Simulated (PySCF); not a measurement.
# What CAM-B3LYP and B3LYP cost for C3H10OSi2

C3H10OSi2 (SMILES CC[SiH2][SiH2]C=O) has 16 atoms, and is taken here as neutral and with spin multiplicity 1. A run at the B3LYP/def2-SVP level (142 basis functions) finished in 6.8 s in PySCF, on 1 thread of an Arm Neoverse V1. Every run below took under ten seconds.

Neighbour distances include: Si–Si 2.32 Å, Si–C 1.91 Å, C–O 1.21 Å, C–C 1.53 Å. Single points, computed with PySCF 2.14.0 (with in-house routines). Settings: density fitting. Each run used 1 thread of an Arm Neoverse V1.

| Method | Basis | Energy (hartree) | HOMO–LUMO gap (eV) | Dipole (D) | Wall time | Notes |
| --- | --- | --- | --- | --- | --- | --- |
| B3LYP | def2-SVP (142 functions) | −774.23766 | 4.97 | 2.13 | 6.8 s | continuum solvent, dichloromethane |
| CAM-B3LYP | pcseg-1 (142 functions) | −774.37697 | 8.04 | 2.55 | 8.8 s | continuum solvent, tetrahydrofuran |

No ratio is drawn from the two times, since the runs differ in settings.

Times are wall-clock times, each measured once on a shared host, where other jobs can slow it. Results belong to these settings; their convergence is not shown here.
